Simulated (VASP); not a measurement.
# DyCu at 3 levels of theory: results, times and hardware

The system is a crystal of composition DyCu. A relaxation of cell and atoms at the HSEsol level (2 atoms, 4×4×4 k mesh) finished in 17 min in VASP, with 1 MPI rank on an Intel Xeon Platinum 8488C (Sapphire Rapids).

Cell: 2 atoms, space group Pm-3m, edges of 3.460 Å, angles of 90°, 20.71 Å³ per atom. Single points with populations, run with VASP 6.6.1. Settings: spin-polarised.

| Method | Basis | k mesh | Gap (eV) | Pressure (GPa) | Net moment (μB) | Wall time | Hardware | Notes |
| --- | --- | --- | --- | --- | --- | --- | --- | --- |
| PBE | PAW (Cu, Dy), 600 eV | 12×12×12 | none | 2.2 | 4.76 | 4.9 min | 1 MPI rank, AMD EPYC 7R43 (Zen 3) | also fields on a grid |
| r²SCAN-D3(BJ) | PAW (Cu, Dy), 800 eV | 6×6×6 | none | −1.3 | 5.03 | 4.3 min | 1 MPI rank, Intel Xeon Platinum 8375C (Ice Lake) |  |

No cost ratio is given, since the runs differ in hardware and settings. The time of r²SCAN-D3(BJ) includes a first step with PBE, which took 94 s.

The starting cell is the same as above. Relaxation of cell and atoms, computed with VASP 6.6.1. Further output: populations. Settings: plane waves to 600 eV with PAW (Cu, Dy_3); a 4×4×4 k mesh; spin-polarised. HSEsol (PRECFOCK = Fast) took 17 min with 1 MPI rank on an Intel Xeon Platinum 8488C (Sapphire Rapids). Result: relaxed volume 19.57 Å³/atom, no gap.

The time of HSEsol includes a first step with PBE, which took 14 s.

Each step of the HSEsol run was launched with `mpirun -np 1 vasp_std > vasp.out`.

Times are wall-clock times, each measured once on a shared host, where other jobs can slow it. The 4×4×4 mesh is coarse, and a denser one would cost more. Some runs may not have reached the lowest state. The results hold for the settings shown, and need not be converged.
